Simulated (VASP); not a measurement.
# Timings for CoSnNTe: PBE and r²SCAN

The system is a crystal of composition CoSnNTe. A run at the r²SCAN level (4 atoms, 12×12×6 k mesh) took 14 min in VASP, with 1 MPI rank on an AMD EPYC (Zen 5).

Cell: 4 atoms, space group P3m1, edges of 3.402, 3.402 and 7.879 Å, angles of 90°, 90° and 120°, 19.74 Å³ per atom. Single points with forces and stress, run with VASP 6.6.1. Settings: a 12×12×6 k mesh; no spin polarisation. Each run used 1 MPI rank on an AMD EPYC (Zen 5).

| Method | Basis | Gap (eV) | Pressure (GPa) | Largest force (eV/Å) | Wall time | Notes |
| --- | --- | --- | --- | --- | --- | --- |
| PBE | PAW (Co, N, Sn_d, Te), 600 eV | none | −0.1 | 0.012 | 3.0 min | also fields on a grid |
| r²SCAN | PAW (Co, N, Sn_d, Te), 660 eV | 0.10 | −1.9 | 0.335 | 14 min |  |

No cost ratio is given, since the runs differ in settings. The time of r²SCAN includes a first step with PBE, which took 3.5 min.

Each step of the r²SCAN run was launched with `mpirun -np 1 vasp_std > vasp.out`.

Times are wall-clock times, each measured once on a host shared with other jobs, which makes it rough. Gaps are read on the k mesh, which can miss the band edges. Results belong to these settings; their convergence is not shown here.
